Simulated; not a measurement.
The cost of calculations on MgGa35N36H

The system is a supercell of composition MgGa35N36H with a charge of −1 per cell. A run at the HSE06 level (73 atoms, 1×1×1 shifted k mesh) needed 58 s, on one NVIDIA H100 GPU and 4 threads of an AMD EPYC 7R13 (Zen 3), building on an earlier run. Every run below took under a minute.

Cell: 73 atoms, edges of 9.656, 9.656 and 10.487 Å, angles of 90°, 90° and 120°, 11.60 Å³ per atom. Single points with forces, run with an electronic-structure code. Settings: spin-polarised; total moment held. Each one ran with one NVIDIA H100 GPU and 4 threads of an AMD EPYC 7R13 (Zen 3).

Method  Basis                         k mesh         Gap (eV)  Largest force (eV/Å)  Net moment (μB)  Wall time  Notes
PBE     PAW (an earlier set), 420 eV  2×2×2 shifted  none      0.120                 1.00             18 s       started from an earlier run; also populations, field gradients and analysis of states
r²SCAN  PAW (an earlier set), 500 eV  2×2×2 shifted  none      0.473                 1.00             8.3 s
HSE06   PAW (an earlier set), 420 eV  1×1×1 shifted  0.32      0.437                 1.00             58 s       started from an earlier run; also populations, field gradients and analysis of states

No ratio to PBE is drawn for r²SCAN or HSE06, since the runs differ in settings. At one k point in this cell, the results of HSE06 may be off.

Times are wall-clock times, each measured once on a shared host, where other jobs can slow it. Other jobs may have used the GPU too. The program was a development build of December 2026, and later builds may differ in speed. With spin, its times can include a search for a lower state. Gaps lie between the cell's highest filled and lowest empty level on the k mesh. The 1×1×1 mesh is coarse, and a denser one would cost more. The results hold for the settings shown, and need not be converged.
